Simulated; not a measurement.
# What PBEsol and HSE06 cost for Ti2Te4

The system is a slab of composition Ti2Te4. A run at the HSE06 level (6 atoms, 6×6×1 k mesh) needed 2.8 min, on 4 threads of an Intel Xeon at 2.6 GHz (Ice Lake).

Cell: 6 atoms, edges of 3.695, 3.695 and 25.975 Å, angles of 90°, 90° and 120°. Single points, computed with an electronic-structure code. Settings: no spin polarisation. Hardware for each run: 4 threads of an Intel Xeon at 2.6 GHz (Ice Lake).

| Method | Basis | k mesh | Gap (eV) | Largest force (eV/Å) | Wall time | Notes |
| --- | --- | --- | --- | --- | --- | --- |
| PBEsol | PAW (an earlier set), 420 eV | 4×4×1 | none | 0.103 | 4.0 s | also forces |
| r²SCAN | PAW (an earlier set), 500 eV | 10×10×1 | none | 0.126 | 14 s | also forces |
| HSE06 | PAW (an earlier set), 420 eV | 6×6×1 | none | – | 2.8 min |  |

No ratio to PBEsol is drawn for r²SCAN or HSE06, since the runs differ in settings.

The HSE06 run was launched with `dft run input.yaml --threads 4 --pin off --max-ram 6144MiB --backend cpu --events-out ev --progress --plain --runs-dir out`.

Times are wall-clock times, each measured once on a host shared with other jobs, which makes it rough. The times of the program are those of a development build of December 2026. The 4×4×1 mesh is coarse, and a denser one would cost more. The results hold for the settings shown, and need not be converged.
